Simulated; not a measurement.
# Al2N2H8 at 3 levels of theory: results, times and hardware

Al2N2H8 has 12 atoms, and is taken here as neutral and with spin multiplicity 1. A run at the CCSD(T)/def2-SVP level (104 basis functions) finished in 6.0 s, on 2 threads of an Arm Neoverse V2.

Neighbour distances: Al–Al 2.72 Å, Al–N 1.78 to 1.96 Å, Al–H 1.58 to 1.79 Å, N–H 1.01 to 1.02 Å. Single points, computed with an electronic-structure code. Each one ran with 2 threads of an Arm Neoverse V2.

| Method | Basis | Energy (hartree) | Correlation energy (hartree) | Wall time | Notes |
| --- | --- | --- | --- | --- | --- |
| MP2 | def2-TZVPP (258 functions) | −598.18672 | −0.62308 | 6.0 s | 12 frozen orbitals |
| CCSD(T) | def2-SVP (104 functions) | −597.82275 | −0.56562 | 6.0 s | 12 frozen orbitals |

No cost ratio is given, since the runs differ in settings.

Another geometry was used too. Neighbour distances: Al–Al 2.65 Å, Al–N 1.78 to 1.97 Å, Al–H 1.54 to 1.84 Å, N–H 1.01 to 1.02 Å. Single point, computed with an electronic-structure code. Settings: def2-SVP (104 functions); no search from other starts. r²SCAN-D4 took 1.9 s on 2 threads of an Arm Neoverse V2. Result: energy −598.90497 hartree, HOMO–LUMO gap 5.35 eV.

The CCSD(T)/def2-SVP run was launched with `dft run input.yaml --threads 2 --pin off --max-ram 5220MiB --events-out events.jsonl --progress --plain --runs-dir runs`.

Each time is the wall time of a single run on a host shared with other jobs, which makes it rough. The program was a development build of December 2026, and later builds may differ in speed. Unless noted, its times include a search for a lower state from other starts. Results belong to these settings; their convergence is not shown here.
